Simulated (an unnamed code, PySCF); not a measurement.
# What PBE and B3LYP cost for C4H10Si

C4H10Si (SMILES CC1C[SiH2]C1) has 15 atoms, and is taken here as neutral and with spin multiplicity 1. An NMR calculation at the B3LYP/pcSseg-1 level (142 basis functions) finished in 10 s in PySCF, on 1 thread of an Arm Neoverse V2.

Neighbour distances: Si–C 1.89 Å, C–C 1.52 to 1.56 Å, Si–H 1.50 Å, C–H 1.10 to 1.11 Å. NMR calculations, computed with PySCF 2.14.0 (with in-house routines). Settings: pcSseg-1 (142 functions); density fitting. Hardware for each run: 1 thread of an Arm Neoverse V2.
- BLYP: 15 s; mean C shielding 147.1 ppm, mean H shielding 29.40 ppm, HOMO–LUMO gap 6.49 eV
- PBE: 15 s; mean C shielding 153.0 ppm, mean H shielding 29.21 ppm, HOMO–LUMO gap 6.49 eV
- B3LYP: 10 s; mean C shielding 152.5 ppm, mean H shielding 29.48 ppm, HOMO–LUMO gap 8.14 eV
- BHandHLYP: 9.8 s; mean C shielding 159.0 ppm, mean H shielding 29.63 ppm, HOMO–LUMO gap 10.58 eV
- PBE0: 9.8 s; mean C shielding 159.0 ppm, mean H shielding 29.35 ppm, HOMO–LUMO gap 8.56 eV

With matching settings and hardware, PBE0 took about 0.65 times as long as PBE. A ratio under one can come from fewer iterations or a quieter host.

Neighbour distances at the start: Si–C 1.85 to 1.94 Å, C–C 1.48 to 1.58 Å, Si–H 1.44 to 1.52 Å, C–H 1.06 to 1.13 Å. Geometry optimisation, computed with the unnamed code. Settings: STO-3G (39 functions); no search from other starts. r²SCAN-D4 result: energy −442.60305 hartree, dipole 0.44 D.

The r²SCAN-D4/STO-3G run was launched with `dft run input.yaml --threads 1 --pin off --max-ram 2048MiB --backend cpu --events-out ev --progress --plain --runs-dir out`.

Times are wall-clock times, each measured once on a host shared with other jobs, which makes it rough. The unnamed code was a development build of December 2026. Results belong to these settings; their convergence is not shown here.
